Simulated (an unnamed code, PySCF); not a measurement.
# C3H10GeO: results and run times by method

C3H10GeO (SMILES CC(C)[O][GeH3]) has 15 atoms, and is taken here as neutral and with spin multiplicity 1. A run at the CCSD(T)/def2-SVP level (138 basis functions) took 24 s in the unnamed code, on 4 threads of an Arm Neoverse V1.

Neighbour distances include: Ge–O 1.78 Å, C–O 1.42 Å, C–C 1.51 to 1.52 Å, Ge–H 1.53 to 1.54 Å. Single points, computed with the unnamed code. Each run used 4 threads of an Arm Neoverse V1.

| Method | Basis | Energy (hartree) | Correlation energy (hartree) | HOMO–LUMO gap (eV) | Dipole (D) | Wall time | Notes |
| --- | --- | --- | --- | --- | --- | --- | --- |
| BLYP-D4 | def2-TZVPP (312 functions) | −2272.63264 | – | 5.70 | – | 3.4 s |  |
| revPBE-D4 | def2-TZVPP (312 functions) | −2272.45407 | – | 5.76 | – | 3.3 s |  |
| B97M-V | def2-TZVPP (312 functions) | −2272.24622 | – | 6.36 | – | 16 s |  |
| r²SCAN-D4 | def2-TZVPP (312 functions) | −2272.52842 | – | 6.37 | 1.01 | 8.0 s | also forces |
| CAM-B3LYP-D4 | def2-TZVPP (312 functions) | −2272.68508 | – | 10.46 | – | 6.5 s |  |
| HSE06-D4 | def2-TZVPP (312 functions) | −2272.15160 | – | 7.29 | – | 6.0 s |  |
| PBE0-D4 | def2-TZVPP (312 functions) | −2272.16322 | – | 8.07 | – | 5.5 s |  |
| B2PLYP | def2-TZVPP (312 functions) | −2272.11248 | – | – | – | 10 s | 13 frozen orbitals |
| MP2 | def2-TZVPP (312 functions) | −2270.77477 | −1.03158 | – | – | 7.0 s | 13 frozen orbitals |
| RPA@PBE | def2-TZVPP (312 functions) | −2271.36537 | −1.69577 | – | – | 10 s | 13 frozen orbitals |
| CCSD(T) | def2-SVP (138 functions) | −2270.19149 | −0.93602 | – | – | 24 s | 13 frozen orbitals |

On like hardware and at like settings, B2PLYP/def2-TZVPP took about 3.0 times as long as BLYP-D4/def2-TZVPP, MP2/def2-TZVPP about 2.1 times and RPA@PBE/def2-TZVPP about 3.0 times. No ratio to BLYP-D4/def2-TZVPP is drawn for r²SCAN-D4/def2-TZVPP or CCSD(T)/def2-SVP, since the runs differ in settings.

Another geometry was used too. Neighbour distances include: Ge–O 1.74 Å, C–O 1.41 Å, C–C 1.52 to 1.53 Å, Ge–H 1.49 to 1.51 Å. TDDFT calculations with polarisability, run with PySCF 2.14.0 (with in-house routines). Settings: def2-SVPD (201 functions); density fitting. Each run used 1 thread of an AMD EPYC 9R45 (Zen 5).

| Method | Lowest singlet excitation (eV) | HOMO–LUMO gap (eV) | Notes |
| --- | --- | --- | --- |
| KT3 | 5.87 | 5.79 | 6 singlets; Tamm–Dancoff |
| PBE0 | 6.58 | 7.98 | 6 singlets and 2 triplets |

The CCSD(T)/def2-SVP run was launched with `dft run in.yaml --threads 4 --pin off --events-out ev --progress --plain --max-ram 11315MiB`.

Each time is the wall time of a single run on a shared host, where other jobs can slow it. The unnamed code was a development build of December 2026, and later builds may differ in speed. Unless noted, its times include a search for a lower state from other starts. Results belong to these settings; their convergence is not shown here.
